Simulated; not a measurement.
# What PBE and PBE0 cost for Al10Sb9Cl3

Al10Sb9Cl3 has 22 atoms, and is taken here as neutral and with spin multiplicity 3, which need not be its ground state. A run at the PBE0-D4/def2-SVP level (468 basis functions) needed 25 s, on one NVIDIA H100 GPU and 2 threads of an AMD EPYC 7R13 (Zen 3). Every run below took under a minute.

Neighbour distances: Sb–Sb 2.90 to 2.92 Å, Al–Sb 2.63 to 3.08 Å, Al–Cl 2.14 to 2.15 Å, Al–Al 2.51 to 3.02 Å. Single points, computed with an electronic-structure code. Settings: def2-SVP (468 functions); unrestricted; no search from other starts; density fitting; core potential. Each run used one NVIDIA H100 GPU and 2 threads of an AMD EPYC 7R13 (Zen 3).

| Method | Energy (hartree) | Wall time | Notes |
| --- | --- | --- | --- |
| PBE-D4 | −5965.06520 | 10 s | started from an earlier run |
| PBE0-D4 | −5965.48682 | 25 s |  |

No ratio is drawn from the two times, since the runs differ in settings.

The PBE0-D4 run was launched with `dft run in.yaml --threads 2 --pin off --events-out ev --progress --plain --max-ram 32768MiB --backend cuda --devices 0, --max-vram 18GiB`.

Each time is the wall time of a single run on a host shared with other jobs, which makes it rough. Other jobs may have used the GPU too. The program was a development build of December 2026, and later builds may differ in speed. Results belong to these settings; their convergence is not shown here.
